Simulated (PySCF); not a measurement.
# Timings for DyOCl: BP86 and r²SCAN

DyOCl has 3 atoms, and is taken here with a charge of +1 and with spin multiplicity 1. A run at the r²SCAN level (62 basis functions) needed 4.3 s in PySCF, on 2 threads of an Arm Neoverse V1, building on an earlier run. Every run below took under ten seconds.

Neighbour distances: Dy–Cl 2.34 Å, Dy–O 1.74 Å. Single points with forces, run with PySCF 2.14.0. Settings: Dy lcecp-2-SVP with ECP54, O def2-SVP, Cl def2-SVP (62 functions); density fitting; 8 f electrons in the core, outside the multiplicity; started from an earlier run. Each run used 2 threads of an Arm Neoverse V1.
- BP86: 3.2 s; energy −579.18213 hartree, HOMO–LUMO gap 3.17 eV
- r²SCAN: 4.3 s; energy −579.01825 hartree, HOMO–LUMO gap 3.69 eV

No cost ratio is given, because of a start from an earlier run.

The r²SCAN run was launched with `OMP_NUM_THREADS=2 python run.py`.

Times are wall-clock times, each measured once on a host shared with other jobs, which makes it rough. Results belong to these settings; their convergence is not shown here.
